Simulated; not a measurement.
# NHS at 11 levels of theory: results, times and hardware

NHS has 3 atoms, and is taken here with a charge of +1 and with spin multiplicity 2. A run at the CCSD(T)/def2-QZVPP level (157 basis functions) needed 75 s, on 4 threads of an Arm Neoverse N1.

Neighbour distances: N–S 1.63 Å, S–H 1.35 Å. Single points, run with an electronic-structure code. Settings: unrestricted.

| Method | Basis | Energy (hartree) | Correlation energy (hartree) | Wall time | Hardware | Notes |
| --- | --- | --- | --- | --- | --- | --- |
| PBE | cc-pVDZ (37 functions) | −452.86162 | – | 0.55 s | 1 thread, AMD EPYC 7R13 (Zen 3) |  |
| r²SCAN | cc-pVDZ (37 functions) | −453.03180 | – | 1.4 s | 1 thread, AMD EPYC 7R13 (Zen 3) | also forces |
| HF | cc-pVDZ (37 functions) | −452.16318 | – | 0.61 s | 1 thread, AMD EPYC 7R13 (Zen 3) |  |
| B3LYP | cc-pVDZ (37 functions) | −453.10345 | – | 0.79 s | 1 thread, AMD EPYC 7R13 (Zen 3) |  |
| PBE0 | cc-pVDZ (37 functions) | −452.88279 | – | 0.97 s | 1 thread, AMD EPYC 7R13 (Zen 3) | also forces |
| ωB97M-V | cc-pVDZ (37 functions) | −453.04516 | – | 2.9 s | 1 thread, AMD EPYC 7R13 (Zen 3) | also forces |
| B2PLYP | cc-pVDZ (37 functions) | −452.89673 | – | 1.3 s | 1 thread, AMD EPYC 7R13 (Zen 3) | 6 frozen orbitals |
| RPA@PBE | cc-pVDZ (37 functions) | −452.57023 | −0.46148 | 0.80 s | 1 thread, AMD EPYC 7R13 (Zen 3) | 6 frozen orbitals |
| CCSD(T) | cc-pVDZ (37 functions) | −452.44578 | −0.28260 | 4.1 s | 1 thread, AMD EPYC 7R13 (Zen 3) | 6 frozen orbitals; also forces |
| CCSD(T) | def2-QZVPP (157 functions) | −452.58334 | −0.37200 | 75 s | 4 threads, Arm Neoverse N1 | 6 frozen orbitals |
| CCSDT(Q) | cc-pVDZ (37 functions) | −452.45107 | −0.28788 | 16 s | 1 thread, AMD EPYC 7R13 (Zen 3) | 6 frozen orbitals |
| CCSDTQ | cc-pVDZ (37 functions) | −452.45075 | −0.28756 | 63 s | 1 × NVIDIA H100 + 2 threads, AMD EPYC 7R13 (Zen 3) | 6 frozen orbitals |

No ratio to PBE/cc-pVDZ is drawn for the higher levels, because of different hardware or settings or searches for a lower state. ⟨S²⟩ of the unrestricted determinant reaches 1.43, against 0.75 for a pure spin state. CCSDTQ/cc-pVDZ lies 4.97 millihartree below CCSD(T)/cc-pVDZ. The T1 diagnostic reaches 0.094, so coupled cluster is less dependable here than usual.

The CCSD(T)/def2-QZVPP run was launched with `dft run in.yaml --threads 4 --pin off --events-out ev --progress --plain --max-ram 9574MiB`.

Times are wall-clock times, each measured once on a host shared with other jobs, which makes it rough. Other jobs may have used the GPU too. The program was a development build of December 2026, and later builds may differ in speed. Unless noted, its times include a search for a lower state from other starts. Results belong to these settings; their convergence is not shown here.
